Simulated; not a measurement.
Timings for WAg2S4: PBE and r²SCAN

The system is a crystal of composition WAg2S4. A run at the r²SCAN level (7 atoms, 10×10×10 k mesh) needed 2.2 min, on 1 thread of an Intel Xeon Platinum 8259CL (Cascade Lake). Every run below took under five minutes.

Cell: 7 atoms, space group I-42m, edges of 6.757 Å, angles of 127.9°, 127.9° and 76.8°, 26.64 Å³ per atom. Single points, run with an electronic-structure code. Settings: a 10×10×10 k mesh; no spin polarisation. Each run used 1 thread of an Intel Xeon Platinum 8259CL (Cascade Lake).

Method  Basis        Gap (eV)  Pressure (GPa)  Largest force (eV/Å)  Wall time  Notes
PBE     PAW, 420 eV  0.36      –               –                     76 s       started from an earlier run; also analysis of states
r²SCAN  PAW, 500 eV  0.56      −1.5            0.279                 2.2 min    also forces and stress

No cost ratio is given, since the runs differ in settings.

The r²SCAN run was launched with:
    dft run input.yaml --threads 1 --pin off --max-ram 2560MiB --backend cpu --events-out ev --progress --plain --runs-dir out

Each time is the wall time of a single run on a shared host, where other jobs can slow it. The program was a development build of December 2026, and later builds may differ in speed. Gaps are read on the k mesh, which can miss the band edges. Results belong to these settings; their convergence is not shown here.
